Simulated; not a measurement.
# How long does PBE0 take for C14H11N?

C14H11N has 26 atoms, and is taken here with a charge of −1 and with spin multiplicity 2. A run at the PBE0-D4/def2-SVP level (265 basis functions) needed 7.0 s, on 4 threads of an AMD EPYC 9R45 (Zen 5). Every run below took under ten seconds.

Neighbour distances: C–N 1.17 Å, C–C 1.40 to 1.51 Å, C–H 1.10 to 1.11 Å. Single points, computed with an electronic-structure code. Settings: def2-SVP (265 functions); unrestricted; no search from other starts. Each run used 4 threads of an AMD EPYC 9R45 (Zen 5).

| Method | Energy (hartree) | Wall time | Notes |
| --- | --- | --- | --- |
| PBE-D4 | −593.73295 | 3.6 s | started from an earlier run |
| PBE0-D4 | −593.77727 | 7.0 s |  |

No ratio is drawn from the two times, since the runs differ in settings. The highest filled level lies above zero in at least one run, where the extra charge is then held only by the finite basis.

The PBE0-D4 run was launched with `dft run in.yaml --threads 4 --pin off --events-out ev --progress --plain --max-ram 6963MiB`.

Each time is the wall time of a single run on a host shared with other jobs, which makes it rough. The times of the program are those of a development build of December 2026. The results hold for the settings shown, and need not be converged.
